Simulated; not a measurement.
The cost of calculations on LiBH2SeO2

LiBH2SeO2 has 7 atoms, and is taken here as neutral and with spin multiplicity 1. A run at the r²SCAN-D4/def2-SVP level (93 basis functions) needed 1.6 s, on 1 thread of an Intel Xeon Platinum 8488C (Sapphire Rapids). Every run below took under ten seconds.

Neighbour distances: B–O 1.22 to 1.27 Å, Li–O 1.59 Å, Se–H 1.43 Å. No bond of normal length joins LiBO2 and H2Se, which come within 1.68 Å. Single points, run with an electronic-structure code. Each run used 1 thread of an Intel Xeon Platinum 8488C (Sapphire Rapids).

Method     Basis                    Energy (hartree)  Wall time  Notes
r²SCAN-D4  def2-SVP (93 functions)  −2585.19322       1.6 s      no search from other starts
HF         STO-3G (40 functions)    −2554.22828       0.26 s

No ratio is drawn from the two times, since the runs differ in settings.

The r²SCAN-D4/def2-SVP run was launched with:
    dft run input.yaml --threads 1 --pin off --max-ram 2610MiB --events-out events.jsonl --progress --plain --runs-dir runs

Times are wall-clock times, each measured once on a shared host, where other jobs can slow it. The program was a development build of December 2026, and later builds may differ in speed. Unless noted, its times include a search for a lower state from other starts. The results hold for the settings shown, and need not be converged.
